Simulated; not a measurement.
# The cost of calculations on C4H5FGeO

C4H5FGeO (SMILES Fc1cco[c]1[GeH3]) has 12 atoms, and is taken here as neutral and with spin multiplicity 1. A run at the CCSD(T)/def2-SVP level (141 basis functions) took 19 s, on 2 threads of an Intel Xeon 6975P-C (Granite Rapids).

Neighbour distances include: Ge–C 1.94 Å, C–F 1.33 Å, C–O 1.35 to 1.37 Å, C–C 1.37 to 1.43 Å. Single points, run with an electronic-structure code. Each run used 2 threads of an Intel Xeon 6975P-C (Granite Rapids).

| Method | Basis | Energy (hartree) | Correlation energy (hartree) | Wall time | Notes |
| --- | --- | --- | --- | --- | --- |
| MP2 | def2-TZVPP (304 functions) | −2405.49180 | −1.36460 | 11 s | 15 frozen orbitals |
| CCSD(T) | def2-SVP (141 functions) | −2404.66248 | −1.18486 | 19 s | 15 frozen orbitals |

No cost ratio is given, since the runs differ in settings.

Another geometry was used too. Neighbour distances include: Ge–C 1.93 Å, C–F 1.34 Å, C–O 1.34 to 1.35 Å, C–C 1.36 to 1.41 Å. Single point, computed with an electronic-structure code. Settings: def2-SVP (141 functions); no search from other starts. r²SCAN-D4 took 1.6 s on 2 threads of an Intel Xeon 6975P-C (Granite Rapids). Result: energy −2406.77154 hartree, HOMO–LUMO gap 4.96 eV.

The CCSD(T)/def2-SVP run was launched with `dft run input.yaml --threads 2 --pin off --max-ram 5220MiB --events-out events.jsonl --progress --plain --runs-dir runs`.

Each time is the wall time of a single run on a shared host, where other jobs can slow it. The times of the program are those of a development build of December 2026. Unless noted, its times include a search for a lower state from other starts. Results belong to these settings; their convergence is not shown here.
